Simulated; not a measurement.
Timings for Zn16CO15: PBE, HSE06 and more

The system is a supercell of composition Zn16CO15 with a charge of −1 per cell. A run at the HSE06 level (32 atoms, 1×1×1 shifted k mesh) finished in 1.9 min, on 8 threads of an Arm Neoverse V2, building on an earlier run.

Cell: 32 atoms, edges of 6.560, 6.560 and 10.588 Å, angles of 90°, 90° and 120°, 12.33 Å³ per atom. Single points with forces, computed with an electronic-structure code. Settings: a 1×1×1 shifted k mesh; spin-polarised; total moment held. Each run used 8 threads of an Arm Neoverse V2.

Method  Basis                         Gap (eV)  Largest force (eV/Å)  Net moment (μB)  Wall time  Notes
PBE     PAW (an earlier set), 550 eV  0.59      0.012                 1.00             10 s
r²SCAN  PAW (an earlier set), 500 eV  1.04      0.155                 1.00             14 s
HSE06   PAW (an earlier set), 420 eV  1.93      0.329                 1.00             1.9 min    started from an earlier run; also populations, field gradients and analysis of states

No ratio to PBE is drawn for r²SCAN or HSE06, since the runs differ in settings. At one k point in this cell, the results of HSE06 may be off.

The HSE06 run was launched with:
    dft run input.yaml --threads 8 --pin off --max-ram 19783MiB --backend cpu --events-out ev --progress --plain --runs-dir out

Times are wall-clock times, each measured once on a shared host, where other jobs can slow it. The times of the program are those of a development build of December 2026. With spin, its times can include a search for a lower state. Gaps lie between the cell's highest filled and lowest empty level on the k mesh. The 1×1×1 mesh is coarse, and a denser one would cost more. Results belong to these settings; their convergence is not shown here.
